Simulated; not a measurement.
# What PBE and r²SCAN cost for Ga4SbN3

The system is a crystal of composition Ga4SbN3. A run at the r²SCAN level (8 atoms, 8×8×2 k mesh) took 12 s, on 4 threads of an Arm Neoverse V2. Every run below took under a minute.

Cell: 8 atoms, space group P-4m2, edges of 3.139, 3.139 and 12.327 Å, angles of 90°, 15.19 Å³ per atom. Single points with forces, stress and bands on a path, computed with an electronic-structure code. Settings: an 8×8×2 k mesh; no spin polarisation. Each run used 4 threads of an Arm Neoverse V2.
- PBE (plane waves to 420 eV with PAW; also fields on a grid): 12 s; no gap, pressure 4.1 GPa, largest force 0.308 eV/Å
- r²SCAN (plane waves to 500 eV with PAW): 12 s; no gap, pressure 0.0 GPa, largest force 0.003 eV/Å

No cost ratio is given, since the runs differ in settings.

Starting cell: 8 atoms, space group P-4m2, edges of 3.189, 3.189 and 12.336 Å, angles of 90°, 15.69 Å³ per atom. Relaxation of cell and atoms, computed with an electronic-structure code. Settings: plane waves to 500 eV with PAW; an 8×8×2 k mesh; no spin polarisation. r²SCAN took 50 s on 4 threads of an Arm Neoverse V2. Result: relaxed volume 15.19 Å³/atom, no gap.

The r²SCAN (single point) run was launched with `dft run input.yaml --threads 4 --pin off --max-ram 6451MiB --backend cpu --events-out ev --progress --plain --runs-dir out`.

Each time is the wall time of a single run on a shared host, where other jobs can slow it. The program was a development build of December 2026, and later builds may differ in speed. The results hold for the settings shown, and need not be converged.
